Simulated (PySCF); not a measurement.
# Timings for C7H6F2: LDA and PBE0

C7H6F2 (SMILES Cc1ccc(F)c(F)c1) has 15 atoms, and is taken here as neutral and with spin multiplicity 1. An NMR calculation at the PBE0/pcSseg-1 level (183 basis functions) finished in 24 s in PySCF, on 1 thread of an Arm Neoverse V2.

Neighbour distances: C–F 1.35 Å, C–C 1.38 to 1.50 Å, C–H 1.08 to 1.09 Å. NMR calculations, run with PySCF 2.14.0 (with in-house routines). Settings: density fitting. Hardware for each run: 1 thread of an Arm Neoverse V2.
- LDA (STO-3G, 51 functions): 6.0 s; mean C shielding 134.9 ppm, mean H shielding 28.37 ppm, HOMO–LUMO gap 4.66 eV
- PBE0 (pcSseg-1, 183 functions; also field gradients and fields on a grid): 24 s; mean C shielding 64.0 ppm, mean H shielding 26.85 ppm, HOMO–LUMO gap 6.55 eV

No ratio is drawn from the two times, since the runs differ in settings.

Each time is the wall time of a single run on a host shared with other jobs, which makes it rough. Results belong to these settings; their convergence is not shown here.
